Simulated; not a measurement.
Timings for C10H9FRu: PBE, RPA@PBE and more

C10H9FRu has 21 atoms, and is taken here with a charge of +1 and with spin multiplicity 2. A run at the RPA@PBE/def2-SVP level (230 basis functions) took 20 s, on 4 threads of an Intel Xeon Platinum 8488C (Sapphire Rapids), building on an earlier run.

Neighbour distances: Ru–C 2.17 to 2.26 Å, C–F 1.31 Å, C–C 1.42 to 1.45 Å, C–H 1.09 Å. Single points, computed with an electronic-structure code. Settings: unrestricted; no search from other starts; core potential; started from an earlier run. Hardware for each run: 4 threads of an Intel Xeon Platinum 8488C (Sapphire Rapids).

Method     Basis                      Energy (hartree)  Correlation energy (hartree)  Wall time  Notes
PBE-D4     def2-SVP (230 functions)   −580.11763        –                             7.0 s
r²SCAN-D4  def2-TZVP (435 functions)  −580.99871        –                             29 s
PBE0-D4    def2-SVP (230 functions)   −580.10584        –                             19 s
PBE-QIDH   def2-TZVP (435 functions)  −580.46510        –                             3.9 min    11 frozen orbitals; also forces
MP2        def2-SVP (230 functions)   −578.79575        −1.95009                      15 s       11 frozen orbitals
RPA@PBE    def2-SVP (230 functions)   −579.61766        −2.90488                      20 s       11 frozen orbitals

No ratio to PBE-D4/def2-SVP is drawn for the higher levels, because of different settings or a start from an earlier run.

The RPA@PBE/def2-SVP run was launched with:
    dft run in.yaml --threads 4 --pin off --events-out ev --progress --plain --max-ram 6963MiB

Each time is the wall time of a single run on a shared host, where other jobs can slow it. The times of the program are those of a development build of December 2026. The results hold for the settings shown, and need not be converged.
